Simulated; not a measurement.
# How long does CCSD(T) take for TaO?

TaO has 2 atoms, and is taken here as neutral and with spin multiplicity 2. A run at the CCSD(T)/def2-QZVPP level (138 basis functions) needed 54 s, on one NVIDIA H100 GPU and 2 threads of an AMD EPYC 7R13 (Zen 3).

Neighbour distances: Ta–O 1.70 Å. Single points, computed with an electronic-structure code. Settings: unrestricted; core potential.

| Method | Basis | Energy (hartree) | Correlation energy (hartree) | Wall time | Hardware | Notes |
| --- | --- | --- | --- | --- | --- | --- |
| PBE | def2-TZVPP (87 functions) | −132.18741 | – | 19 s | 1 thread, AMD EPYC 7R13 (Zen 3) |  |
| r²SCAN | def2-TZVPP (87 functions) | −132.21907 | – | 32 s | 1 thread, AMD EPYC 7R13 (Zen 3) |  |
| HF | def2-TZVPP (87 functions) | −131.25364 | – | 5.5 s | 1 thread, AMD EPYC 7R13 (Zen 3) |  |
| B3LYP | def2-TZVPP (87 functions) | −132.25010 | – | 8.0 s | 1 thread, AMD EPYC 7R13 (Zen 3) |  |
| PBE0 | def2-TZVPP (87 functions) | −132.13019 | – | 11 s | 1 thread, AMD EPYC 7R13 (Zen 3) |  |
| ωB97M-V | def2-TZVPP (87 functions) | −132.11962 | – | 26 s | 1 thread, AMD EPYC 7R13 (Zen 3) |  |
| B2PLYP | def2-TZVPP (87 functions) | −132.00845 | – | 18 s | 1 thread, AMD EPYC 7R13 (Zen 3) | 5 frozen orbitals |
| RPA@PBE | def2-TZVPP (87 functions) | −131.79480 | −0.57898 | 26 s | 1 thread, AMD EPYC 7R13 (Zen 3) | 5 frozen orbitals |
| CCSD(T) | def2-QZVPP (138 functions) | −131.67022 | −0.41162 | 54 s | 1 × NVIDIA H100 + 2 threads, AMD EPYC 7R13 (Zen 3) | 5 frozen orbitals |
| CCSDT(Q) | def2-SVP (46 functions) | −131.46181 | −0.32238 | 27 s | 1 thread, AMD EPYC 9R45 (Zen 5) | 5 frozen orbitals |

No ratio to PBE/def2-TZVPP is drawn for the higher levels, because of different hardware or settings or searches for a lower state. ⟨S²⟩ of the unrestricted determinant reaches 1.33, against 0.75 for a pure spin state. The T1 diagnostic reaches 0.077, so coupled cluster is less dependable here than usual. A busy host probably lengthened the run of B3LYP/def2-TZVPP.

Neighbour distances at the start: Ta–O 1.68 Å. Geometry optimisations, run with an electronic-structure code. Settings: def2-TZVPP (87 functions); unrestricted; core potential. Each run used 2 threads of an Intel Xeon at 2.5 GHz (Skylake/Cascade Lake).

| Method | Energy (hartree) | Dipole (D) | Wall time | Notes |
| --- | --- | --- | --- | --- |
| PBE-D4 | −132.18863 | 2.76 | 56 s |  |
| r²SCAN-D4 | −132.21932 | 3.22 | 87 s |  |
| B3LYP-D4 | −132.25223 | 2.87 | 32 s |  |
| B2PLYP | −132.07802 | – | 99 s | 1 frozen orbital |

No ratio to PBE-D4 is drawn for r²SCAN-D4, B3LYP-D4 or B2PLYP, because of possibly different numbers of steps. ⟨S²⟩ of the unrestricted determinant reaches 1.33, against 0.75 for a pure spin state.

The CCSD(T)/def2-QZVPP run was launched with `dft run in.yaml --threads 2 --pin off --events-out ev --progress --plain --max-ram 24576MiB --backend cuda --devices 0, --max-vram 18GiB`.

Times are wall-clock times, each measured once on a host shared with other jobs, which makes it rough. Other jobs may have used the GPU too. The program was a development build of December 2026, and later builds may differ in speed. Unless noted, its times include a search for a lower state from other starts. Results belong to these settings; their convergence is not shown here.
